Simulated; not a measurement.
# The cost of calculations on CH3AlBrF

CH3AlBrF has 7 atoms, and is taken here as neutral and with spin multiplicity 1. A run at the r²SCAN-D4/def2-SVP level (93 basis functions) took 1.9 s, on 2 threads of an Intel Xeon Platinum 8259CL (Cascade Lake). Every run below took under ten seconds.

Neighbour distances include: Al–Br 2.96 Å, Al–F 1.68 Å, Al–C 1.88 Å, Br–H 1.41 Å. Single points, run with an electronic-structure code. Hardware for each run: 2 threads of an Intel Xeon Platinum 8259CL (Cascade Lake).

| Method | Basis | Energy (hartree) | HOMO–LUMO gap (eV) | Wall time | Notes |
| --- | --- | --- | --- | --- | --- |
| r²SCAN-D4 | def2-SVP (93 functions) | −2955.71704 | 2.74 | 1.9 s | no search from other starts |
| HF | STO-3G (40 functions) | −2920.73094 | – | 0.28 s |  |

No cost ratio is given, since the runs differ in settings.

The r²SCAN-D4/def2-SVP run was launched with `dft run input.yaml --threads 2 --pin off --max-ram 4350MiB --events-out events.jsonl --progress --plain --runs-dir runs`.

Times are wall-clock times, each measured once on a host shared with other jobs, which makes it rough. The program was a development build of December 2026, and later builds may differ in speed. Unless noted, its times include a search for a lower state from other starts. The results hold for the settings shown, and need not be converged.
